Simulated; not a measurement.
# How long does CCSD(T) take for CH3GaS?

CH3GaS (SMILES [CH3][Ga+][S]) has 6 atoms, and is taken here with a charge of +1 and with spin multiplicity 2. A run at the CCSD(T)/def2-SVP level (79 basis functions) needed 41 s, on 1 thread of an Intel Xeon Platinum 8259CL (Cascade Lake). Every run below took under five minutes.

Neighbour distances: Ga–S 2.17 Å, Ga–C 1.95 Å, C–H 1.09 Å. Single points, run with an electronic-structure code. Settings: unrestricted. Hardware for each run: 1 thread of an Intel Xeon Platinum 8259CL (Cascade Lake).

| Method | Basis | Energy (hartree) | Correlation energy (hartree) | Wall time | Notes |
| --- | --- | --- | --- | --- | --- |
| PBE0 | def2-TZVPD (164 functions) | −2362.25650 | – | 2.5 min | also forces |
| MP2 | def2-TZVPP (163 functions) | −2360.69359 | −0.51110 | 2.5 min | 15 frozen orbitals |
| CCSD(T) | def2-SVP (79 functions) | −2360.22726 | −0.47537 | 41 s | 15 frozen orbitals |

No ratio to PBE0/def2-TZVPD is drawn for MP2/def2-TZVPP or CCSD(T)/def2-SVP, since the runs differ in settings.

Another geometry was used too. Neighbour distances: Ga–S 2.23 Å, Ga–C 2.07 Å, C–H 1.09 to 1.10 Å. Single point, run with an electronic-structure code. Settings: def2-SVP (79 functions); unrestricted; no search from other starts. r²SCAN-D4 took 20 s on 1 thread of an Intel Xeon Platinum 8259CL (Cascade Lake). Result: energy −2362.20104 hartree.

The CCSD(T)/def2-SVP run was launched with `dft run input.yaml --threads 1 --pin off --max-ram 2610MiB --events-out events.jsonl --progress --plain --runs-dir runs`.

Each time is the wall time of a single run on a shared host, where other jobs can slow it. The program was a development build of December 2026, and later builds may differ in speed. Unless noted, its times include a search for a lower state from other starts. Results belong to these settings; their convergence is not shown here.
